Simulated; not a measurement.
# Timings for Si4H4: MP2 and CCSD(T)

Si4H4 has 8 atoms, and is taken here as neutral and with spin multiplicity 1. A run at the CCSD(T)/def2-SVP level (92 basis functions) took 11 s, on 1 thread of an Intel Xeon at 2.5 GHz (Skylake/Cascade Lake). Every run below took under a minute.

Neighbour distances: Si–Si 2.28 to 2.67 Å, Si–H 1.49 to 1.71 Å. Single points, run with an electronic-structure code. Each run used 1 thread of an Intel Xeon at 2.5 GHz (Skylake/Cascade Lake).

| Method | Basis | Energy (hartree) | Correlation energy (hartree) | Wall time | Notes |
| --- | --- | --- | --- | --- | --- |
| MP2 | def2-TZVPP (224 functions) | −1158.45678 | −0.47486 | 23 s | 20 frozen orbitals |
| CCSD(T) | def2-SVP (92 functions) | −1158.03561 | −0.45911 | 11 s | 20 frozen orbitals |

No cost ratio is given, since the runs differ in settings.

The CCSD(T)/def2-SVP run was launched with `dft run input.yaml --threads 1 --pin off --max-ram 2610MiB --events-out events.jsonl --progress --plain --runs-dir runs`.

Times are wall-clock times, each measured once on a host shared with other jobs, which makes it rough. The program was a development build of December 2026, and later builds may differ in speed. Unless noted, its times include a search for a lower state from other starts. The results hold for the settings shown, and need not be converged.
